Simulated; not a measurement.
# What PBE and HSE06 cost for ReSb2

The system is a crystal of composition ReSb2. A run at the HSE06 level (3 atoms, 8×8×4 k mesh) finished in 94 s, on 2 threads of an Arm Neoverse V2. Every run below took under five minutes.

Cell: 3 atoms, space group P-3m1, edges of 3.283, 3.283 and 8.862 Å, angles of 90°, 90° and 120°, 27.58 Å³ per atom. Single points with forces, stress, populations and fields on a grid, computed with an electronic-structure code. Settings: no spin polarisation. Each one ran with 2 threads of an Arm Neoverse V2.

| Method | Basis | k mesh | Gap (eV) | Pressure (GPa) | Largest force (eV/Å) | Wall time | Notes |
| --- | --- | --- | --- | --- | --- | --- | --- |
| PBE | PAW, 420 eV | 12×12×4 | none | 0.0 | 0.001 | 25 s | also bands on a path, DOS and Bader charges |
| r²SCAN | PAW, 500 eV | 12×12×4 | none | −1.9 | 0.327 | 12 s |  |
| HSE06 | PAW, 420 eV | 8×8×4 | none | −3.6 | 0.565 | 94 s |  |

No ratio to PBE is drawn for r²SCAN or HSE06, since the runs differ in settings.

The HSE06 run was launched with `dft run input.yaml --threads 2 --pin off --max-ram 2662MiB --backend cpu --events-out ev --progress --plain --runs-dir out`.

Each time is the wall time of a single run on a host shared with other jobs, which makes it rough. The program was a development build of December 2026, and later builds may differ in speed. Results belong to these settings; their convergence is not shown here.
